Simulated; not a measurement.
# How long does RPA@PBE take for AlSi?

AlSi has 2 atoms, and is taken here with a charge of −1 and with spin multiplicity 1. A run at the RPA@PBE/aug-cc-pVDZ level (54 basis functions) needed 20 s, on 1 thread of an AMD EPYC 7R13 (Zen 3). Every run below took under a minute.

Neighbour distances: Al–Si 2.21 Å. Single points, run with an electronic-structure code. Settings: aug-cc-pVDZ (54 functions); unrestricted. Hardware for each run: 1 thread of an AMD EPYC 7R13 (Zen 3).

| Method | Energy (hartree) | Correlation energy (hartree) | Wall time | Notes |
| --- | --- | --- | --- | --- |
| PBE | −531.58231 | – | 13 s |  |
| r²SCAN | −531.80782 | – | 32 s |  |
| HF | −530.78332 | – | 4.7 s |  |
| B3LYP | −531.89791 | – | 15 s |  |
| PBE0 | −531.62725 | – | 14 s |  |
| ωB97M-V | −531.81942 | – | 25 s |  |
| B2PLYP | −531.61317 | – | 14 s | 10 frozen orbitals |
| RPA@PBE | −531.03382 | −0.26952 | 20 s | 10 frozen orbitals |

No ratio to PBE is drawn for the higher levels, because of searches for a lower state. The highest filled level lies above zero in at least one run, where the extra charge is then held only by the finite basis. ⟨S²⟩ of the unrestricted determinant reaches 1.21, against 0.00 for a pure spin state.

The RPA@PBE run was launched with `dft run in.yaml --threads 1 --pin off --events-out ev --progress --plain --max-ram 4096MiB --backend cpu`.

Each time is the wall time of a single run on a host shared with other jobs, which makes it rough. The program was a development build of December 2026, and later builds may differ in speed. Unless noted, its times include a search for a lower state from other starts. The results hold for the settings shown, and need not be converged.
